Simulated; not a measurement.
# Timings for C2H10Al2Si: BLYP, CCSD(T) and more

C2H10Al2Si has 15 atoms, and is taken here as neutral and with spin multiplicity 1. A run at the CCSD(T)/def2-TZVPP level (328 basis functions) finished in 19 min, on 4 threads of an Arm Neoverse V2.

Neighbour distances include: Al–Si 2.51 to 2.77 Å, Al–Al 2.75 Å, Al–C 1.97 to 1.98 Å, C–C 1.55 Å. Single points, run with an electronic-structure code. Each run used 4 threads of an Arm Neoverse V2.

| Method | Basis | Energy (hartree) | Correlation energy (hartree) | HOMO–LUMO gap (eV) | Dipole (D) | Wall time | Notes |
| --- | --- | --- | --- | --- | --- | --- | --- |
| BLYP-D4 | def2-TZVPP (328 functions) | −856.57883 | – | 4.25 | – | 3.6 s |  |
| revPBE-D4 | def2-TZVPP (328 functions) | −856.45983 | – | 4.22 | – | 3.3 s |  |
| B97M-V | def2-TZVPP (328 functions) | −856.44111 | – | 4.47 | – | 16 s |  |
| r²SCAN-D4 | def2-TZVPP (328 functions) | −856.48636 | – | 4.59 | 0.89 | 8.5 s | also forces |
| HF | x2c-TZVPPall (328 functions) | −855.84970 | – | – | – | 2.5 s |  |
| HSE06-D4 | def2-TZVPP (328 functions) | −856.14842 | – | 5.34 | – | 6.5 s |  |
| PBE0-D4 | def2-TZVPP (328 functions) | −856.17384 | – | 6.10 | – | 6.0 s |  |
| r²SCAN0-D4 | def2-TZVPP (328 functions) | −856.46910 | – | 6.36 | – | 9.5 s |  |
| PBE-QIDH | def2-TZVPP (328 functions) | −855.88821 | – | – | – | 11 s | 17 frozen orbitals |
| MP2 | def2-QZVPP (624 functions) | −855.08023 | −0.70480 | – | – | 43 s | 17 frozen orbitals |
| RPA@PBE | def2-TZVPP (328 functions) | −855.50847 | −1.22942 | – | – | 8.0 s | 17 frozen orbitals |
| CCSD(T) | def2-TZVPP (328 functions) | −855.11137 | −0.76275 | – | – | 19 min | 17 frozen orbitals |

At the same numerical settings on the same kind of machine, PBE-QIDH/def2-TZVPP took about 3.0 times as long as BLYP-D4/def2-TZVPP, RPA@PBE/def2-TZVPP about 2.2 times and CCSD(T)/def2-TZVPP about 320 times. No ratio to BLYP-D4/def2-TZVPP is drawn for r²SCAN-D4/def2-TZVPP or MP2/def2-QZVPP, since the runs differ in settings.

The CCSD(T)/def2-TZVPP run was launched with `dft run in.yaml --threads 4 --pin off --events-out ev --progress --plain --max-ram 10444MiB`.

Each time is the wall time of a single run on a shared host, where other jobs can slow it. The times of the program are those of a development build of December 2026. Unless noted, its times include a search for a lower state from other starts. The results hold for the settings shown, and need not be converged.
